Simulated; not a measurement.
# How long does full CI take for GaBH?

GaBH has 3 atoms, and is taken here as neutral and with spin multiplicity 2. A run at the full CI/6-31G level (40 basis functions) finished in 2.1 min, on 1 thread of an AMD EPYC 7B13 (Zen 3). Every run below took under five minutes.

Neighbour distances: Ga–B 1.90 Å, Ga–H 1.54 Å. Single points, computed with an electronic-structure code.

| Method | Basis | Energy (hartree) | Correlation energy (hartree) | Wall time | Hardware | Notes |
| --- | --- | --- | --- | --- | --- | --- |
| BLYP | 6-31G (40 functions) | −1949.80672 | – | 8.5 s | 1 thread, AMD EPYC 7B13 (Zen 3) | unrestricted |
| PBE | 6-31G (40 functions) | −1949.41197 | – | 8.0 s | 1 thread, AMD EPYC 7B13 (Zen 3) | unrestricted |
| r²SCAN | 6-31G (40 functions) | −1949.71761 | – | 21 s | 1 thread, AMD EPYC 7B13 (Zen 3) | unrestricted |
| HF | 6-31G (40 functions) | −1947.99902 | – | 3.0 s | 1 thread, AMD EPYC 7B13 (Zen 3) | unrestricted |
| B3LYP | 6-31G (40 functions) | −1949.80453 | – | 10 s | 1 thread, AMD EPYC 7B13 (Zen 3) | unrestricted |
| PBE0 | 6-31G (40 functions) | −1949.46132 | – | 8.0 s | 1 thread, AMD EPYC 7B13 (Zen 3) | unrestricted |
| ωB97M-V | 6-31G (40 functions) | −1949.62130 | – | 19 s | 1 thread, AMD EPYC 7B13 (Zen 3) | unrestricted |
| B2PLYP | 6-31G (40 functions) | −1949.28952 | – | 7.5 s | 1 thread, AMD EPYC 7B13 (Zen 3) | 15 frozen orbitals; unrestricted |
| MP2 | 6-31G (40 functions) | −1948.22669 | −0.22768 | 4.2 s | 1 thread, AMD EPYC 7B13 (Zen 3) | 10 frozen orbitals; unrestricted; also forces |
| RPA@PBE | 6-31G (40 functions) | −1948.13072 | −0.16015 | 12 s | 1 thread, AMD EPYC 7B13 (Zen 3) | 15 frozen orbitals; unrestricted |
| CCSD(T) | 6-31G (40 functions) | −1948.06856 | −0.10241 | 9.5 s | 1 thread, AMD EPYC 7B13 (Zen 3) | 15 frozen orbitals; restricted open-shell |
| CCSD(T) | def2-TZVPP (93 functions) | −1948.48896 | −0.16960 | 33 s | 1 thread, AMD EPYC 7R13 (Zen 3) | 15 frozen orbitals; restricted open-shell |
| CCSDT(Q) | 6-31G (40 functions) | −1948.07057 | −0.10441 | 14 s | 1 thread, AMD EPYC 7B13 (Zen 3) | 15 frozen orbitals; restricted open-shell |
| full CI | 6-31G (40 functions) | −1948.07254 | – | 2.1 min | 1 thread, AMD EPYC 7B13 (Zen 3) | 15 frozen orbitals; restricted open-shell |

No ratio to PBE/6-31G is drawn for the higher levels, because of different hardware or settings or searches for a lower state. ⟨S²⟩ of the unrestricted determinant reaches 1.76, against 0.75 for a pure spin state. CCSDT(Q)/6-31G lies 2.01 millihartree below CCSD(T)/6-31G.

The full CI/6-31G run was launched with `dft run in.yaml --threads 1 --pin off --events-out ev --progress --plain --max-ram 2393MiB`.

Times are wall-clock times, each measured once on a shared host, where other jobs can slow it. The program was a development build of December 2026, and later builds may differ in speed. Unless noted, its times include a search for a lower state from other starts. The results hold for the settings shown, and need not be converged.
